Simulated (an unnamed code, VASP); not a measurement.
# Timings for BeTlH3: r²SCAN

The system is a crystal of composition BeTlH3. A relaxation of cell and atoms at the r²SCAN+rVV10 level (10 atoms, 6×6×6 k mesh) finished in 48 min in VASP, with 1 MPI rank on an Intel Xeon.

Starting cell: 10 atoms, space group I4/mcm, edges of 5.472 Å, angles of 115°, 115° and 98.9°, 12.30 Å³ per atom. Relaxation of cell and atoms, run with VASP 6.6.1. Settings: plane waves to 660 eV with PAW (Be, H, Tl_d); a 6×6×6 k mesh; no spin polarisation. r²SCAN+rVV10 took 48 min with 1 MPI rank on an Intel Xeon. Result: relaxed volume 12.99 Å³/atom, no gap.

The time of r²SCAN+rVV10 includes a first relaxation with PBE, which took 8.1 min.

Starting cell: 10 atoms, space group I4/mcm, edges of 5.691 Å, angles of 120.2°, 120.2° and 89.7°, 13.01 Å³ per atom. Relaxation of cell and atoms, computed with the unnamed code. Settings: plane waves to 420 eV with PAW; a 6×6×6 k mesh; no spin polarisation; PBEsol. Result: relaxed volume 12.30 Å³/atom, no gap.

Each step of the r²SCAN+rVV10 run was launched with `mpirun -np 1 vasp_std > vasp.out`.

Times are wall-clock times, each measured once on a shared host, where other jobs can slow it. The unnamed code was a development build of December 2026. Results belong to these settings; their convergence is not shown here.
